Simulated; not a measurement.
# Al46C2N48 at 2 levels of theory: results, times and hardware

The system is a supercell of composition Al46C2N48 with a charge of +1 per cell. A run at the HSE06 level (96 atoms, 1×1×1 shifted k mesh) took 64 s, on one NVIDIA H100 GPU and 4 threads of an AMD EPYC 7R13 (Zen 3). Every run below took under five minutes.

Cell: 96 atoms, edges of 9.341, 10.787 and 9.967 Å, angles of 90°, 10.46 Å³ per atom. Single point with forces, populations and analysis of states, computed with an electronic-structure code. Settings: plane waves to 420 eV with PAW; a 1×1×1 shifted k mesh; spin-polarised; symmetry off. HSE06 took 64 s on one NVIDIA H100 GPU and 4 threads of an AMD EPYC 7R13 (Zen 3). Result: gap 2.40 eV, largest force 0.683 eV/Å, net moment 1.00 μB.

The forces show that the atoms are well away from equilibrium.

Starting cell: 96 atoms, edges of 9.341, 10.787 and 9.967 Å, angles of 90°, 10.46 Å³ per atom. Its atoms' positions may differ from those above. Relaxation of the atoms, run with an electronic-structure code. Further output: populations. Settings: plane waves to 420 eV with PAW; a 1×1×1 shifted k mesh; spin-polarised; symmetry off. PBEsol took 37 s on one NVIDIA H100 GPU and 4 threads of an AMD EPYC 7R13 (Zen 3). Result: gap 0.98 eV, net moment 1.00 μB.

The HSE06 run was launched with `dft run in.yaml --threads 4 --pin off --max-ram 61750MiB --runs-dir r --events-out ev --progress --plain --backend cuda --devices 0, --max-vram 37GiB`.

Times are wall-clock times, each measured once on a shared host, where other jobs can slow it. Other jobs may have used the GPU too. The program was a development build of December 2026, and later builds may differ in speed. With spin, its times can include a search for a lower state. Gaps lie between the cell's highest filled and lowest empty level on the k mesh. Results belong to these settings; their convergence is not shown here.
